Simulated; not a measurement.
# How long does r²SCAN take for CH3I?

CH3I has 5 atoms, and is taken here as neutral and with spin multiplicity 1. A run at the r²SCAN-D4/def2-SVP level (55 basis functions) needed 1.1 s, on 1 thread of an Arm Neoverse V2.

Neighbour distances: C–I 2.03 Å, C–H 1.10 Å. No bond of normal length joins CHI, H and H, which come within 0.78 Å. Single points, computed with an electronic-structure code. Hardware for each run: 1 thread of an Arm Neoverse V2.
- r²SCAN-D4 (def2-SVP, 55 functions; no search from other starts; core potential): 1.1 s; energy −337.47876 hartree, HOMO–LUMO gap 1.24 eV
- HF (STO-3G, 35 functions): 0.28 s; energy −6889.62315 hartree

No cost ratio is given, since the runs differ in settings.

The r²SCAN-D4/def2-SVP run was launched with `dft run input.yaml --threads 1 --pin off --max-ram 2610MiB --events-out events.jsonl --progress --plain --runs-dir runs`.

Times are wall-clock times, each measured once on a host shared with other jobs, which makes it rough. The times of the program are those of a development build of December 2026. Unless noted, its times include a search for a lower state from other starts. The results hold for the settings shown, and need not be converged.
